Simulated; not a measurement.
# What r²SCAN and CCSD(T) cost for C6H6ClFO

C6H6ClFO (SMILES O=C1C=CCC(F)(Cl)C1) has 15 atoms, and is taken here as neutral and with spin multiplicity 1. A run at the CCSD(T)/def2-SVP level (160 basis functions) needed 71 s, on 4 threads of an Arm Neoverse V1.

Neighbour distances include: C–Cl 1.82 Å, C–F 1.37 Å, C–O 1.21 Å, C–C 1.34 to 1.53 Å. Single points, run with an electronic-structure code. Hardware for each run: 4 threads of an Arm Neoverse V1.
- MP2 (def2-TZVPP, 374 functions; 13 frozen orbitals): 16 s; energy −866.28804 hartree, correlation energy −1.62403 hartree
- CCSD(T) (def2-SVP, 160 functions; 13 frozen orbitals): 71 s; energy −865.43005 hartree, correlation energy −1.39546 hartree

No ratio is drawn from the two times, since the runs differ in settings.

Another geometry was used too. Neighbour distances include: C–Cl 1.80 Å, C–F 1.37 Å, C–O 1.21 Å, C–C 1.33 to 1.53 Å. Single point, computed with an electronic-structure code. Settings: def2-SVP (160 functions); no search from other starts. r²SCAN-D4 took 3.3 s on 4 threads of an Arm Neoverse V1. Result: energy −866.81822 hartree.

The CCSD(T)/def2-SVP run was launched with `dft run input.yaml --threads 4 --pin off --max-ram 7830MiB --events-out events.jsonl --progress --plain --runs-dir runs`.

Times are wall-clock times, each measured once on a host shared with other jobs, which makes it rough. The program was a development build of December 2026, and later builds may differ in speed. Unless noted, its times include a search for a lower state from other starts. The results hold for the settings shown, and need not be converged.
